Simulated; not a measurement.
The cost of calculations on CH3NNa

CH3NNa has 6 atoms, and is taken here as neutral and with spin multiplicity 2. A run at the CCSD(T)/def2-TZVPP level (136 basis functions) needed 34 s, on 2 threads of an Intel Xeon 6975P-C (Granite Rapids). Every run below took under a minute.

Neighbour distances: Na–C 2.43 Å, C–N 1.55 Å, N–H 1.02 Å. Single points, computed with an electronic-structure code. Settings: def2-TZVPP (136 functions); unrestricted. Each one ran with 2 threads of an Intel Xeon 6975P-C (Granite Rapids).

Method     Energy (hartree)  Correlation energy (hartree)  Wall time  Notes
PBE-D4     −256.56072        –                             3.3 s
r²SCAN-D4  −256.70871        –                             9.5 s
B3LYP-D4   −256.81465        –                             6.0 s
PBE0-D4    −256.57892        –                             6.0 s
ωB97M-V    −256.72298        –                             13 s
CCSD(T)    −256.34032        −0.54329                      34 s       3 frozen orbitals

No ratio to PBE-D4 is drawn for the higher levels, because of different settings or searches for a lower state. ⟨S²⟩ of the unrestricted determinant reaches 1.74, against 0.75 for a pure spin state.

The CCSD(T) run was launched with:
    dft run in.yaml --threads 2 --pin off --events-out ev --progress --plain --max-ram 4352MiB

Times are wall-clock times, each measured once on a shared host, where other jobs can slow it. The times of the program are those of a development build of December 2026. Unless noted, its times include a search for a lower state from other starts. The results hold for the settings shown, and need not be converged.
